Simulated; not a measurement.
# What r²SCAN and PBE0 cost for CH3F3GeO

CH3F3GeO (SMILES C[O][Ge]([F])([F])[F]) has 9 atoms, and is taken here as neutral and with spin multiplicity 3, which need not be its ground state. A run at the PBE0/def2-SVPD level (174 basis functions) took 11 s, on 2 threads of an Arm Neoverse V2. Every run below took under a minute.

Neighbour distances: Ge–F 1.70 to 1.71 Å, Ge–O 1.73 Å, C–O 1.42 Å, C–H 1.10 Å. Single point, run with an electronic-structure code. Settings: def2-SVPD (174 functions); unrestricted. PBE0 took 11 s on 2 threads of an Arm Neoverse V2. Result: energy −2490.32857 hartree.

Another geometry was used too. Neighbour distances: Ge–F 1.68 to 1.70 Å, Ge–O 1.69 Å, C–O 1.44 Å, C–H 1.09 Å. Single point, computed with an electronic-structure code. Settings: def2-SVP (117 functions); unrestricted; no search from other starts. r²SCAN-D4 took 4.5 s on 2 threads of an Arm Neoverse V2. Result: energy −2490.76067 hartree.

The PBE0/def2-SVPD run was launched with `dft run input.yaml --threads 2 --pin off --max-ram 5220MiB --events-out events.jsonl --progress --plain --runs-dir runs`.

Each time is the wall time of a single run on a host shared with other jobs, which makes it rough. The times of the program are those of a development build of December 2026. Unless noted, its times include a search for a lower state from other starts. Results belong to these settings; their convergence is not shown here.
